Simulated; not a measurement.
# C2H4BFO2 at 8 levels of theory: results, times and hardware

C2H4BFO2 (SMILES BC(O)=C(O)F) has 10 atoms, and is taken here as neutral and with spin multiplicity 1. A run at the CCSD(T)/def2-TZVPP level (242 basis functions) needed 2.5 min, on 4 threads of an AMD EPYC 7B13 (Zen 3).

Neighbour distances include: C–F 1.30 Å, C–O 1.31 to 1.38 Å, C–C 1.37 Å, B–C 1.49 Å. Single points, computed with an electronic-structure code. Each one ran with 4 threads of an AMD EPYC 7B13 (Zen 3).

| Method | Basis | Energy (hartree) | Correlation energy (hartree) | HOMO–LUMO gap (eV) | Dipole (D) | Wall time | Notes |
| --- | --- | --- | --- | --- | --- | --- | --- |
| PBE-D4 | def2-TZVPP (242 functions) | −353.48943 | – | 2.67 | 1.34 | 2.2 s | also forces |
| r²SCAN-D4 | def2-TZVPP (242 functions) | −353.69762 | – | 3.06 | 1.53 | 3.5 s | also forces |
| B3LYP-D4 | def2-TZVPP (242 functions) | −353.88815 | – | 4.27 | 1.74 | 3.5 s | also forces |
| PBE0-D4 | def2-TZVPP (242 functions) | −353.49337 | – | 4.68 | – | 2.4 s |  |
| ωB97X-V | def2-TZVPP (242 functions) | −353.75401 | – | 8.99 | – | 5.0 s |  |
| B2PLYP | def2-TZVPP (242 functions) | −353.62508 | – | – | – | 4.5 s | 6 frozen orbitals |
| MP2 | def2-QZVPP (462 functions) | −353.25957 | −1.22567 | – | – | 21 s | 6 frozen orbitals |
| CCSD(T) | def2-TZVPP (242 functions) | −353.22179 | −1.20401 | – | – | 2.5 min | 6 frozen orbitals |

At the same numerical settings on the same kind of machine, r²SCAN-D4/def2-TZVPP took about 1.6 times as long as PBE-D4/def2-TZVPP, and B3LYP-D4/def2-TZVPP about 1.6 times. No ratio to PBE-D4/def2-TZVPP is drawn for the other higher levels, since the runs differ in settings.

The CCSD(T)/def2-TZVPP run was launched with `dft run in.yaml --threads 4 --pin off --events-out ev --progress --plain --max-ram 10444MiB`.

Times are wall-clock times, each measured once on a shared host, where other jobs can slow it. The program was a development build of December 2026, and later builds may differ in speed. Unless noted, its times include a search for a lower state from other starts. The results hold for the settings shown, and need not be converged.
